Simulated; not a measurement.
# How long does r²SCAN take for SrNiGe?

The system is a crystal of composition SrNiGe. A relaxation of cell and atoms at the r²SCAN level (12 atoms, 6×8×4 k mesh) took 13 min, on 4 threads of an Arm Neoverse N1.

Starting cell: 12 atoms, space group Pnma, edges of 5.753, 4.188 and 11.438 Å, angles of 90°, 22.96 Å³ per atom. Relaxations of cell and atoms, computed with an electronic-structure code. Settings: a 6×8×4 k mesh; no spin polarisation. Hardware for each run: 4 threads of an Arm Neoverse N1.

| Method | Basis | Relaxed volume (Å³/atom) | Gap (eV) | Wall time |
| --- | --- | --- | --- | --- |
| LDA | PAW, 420 eV | 20.91 | none | 7.5 min |
| PBE-D3(BJ) | PAW, 420 eV | 21.86 | none | 6.6 min |
| r²SCAN | PAW, 500 eV | 22.52 | none | 13 min |

No ratio to PBE-D3(BJ) is drawn for r²SCAN, since the runs differ in settings.

The r²SCAN run was launched with `dft run input.yaml --threads 4 --pin off --max-ram 10240MiB --backend cpu --events-out ev --progress --plain --runs-dir out`.

Each time is the wall time of a single run on a host shared with other jobs, which makes it rough. The times of the program are those of a development build of December 2026. Results belong to these settings; their convergence is not shown here.
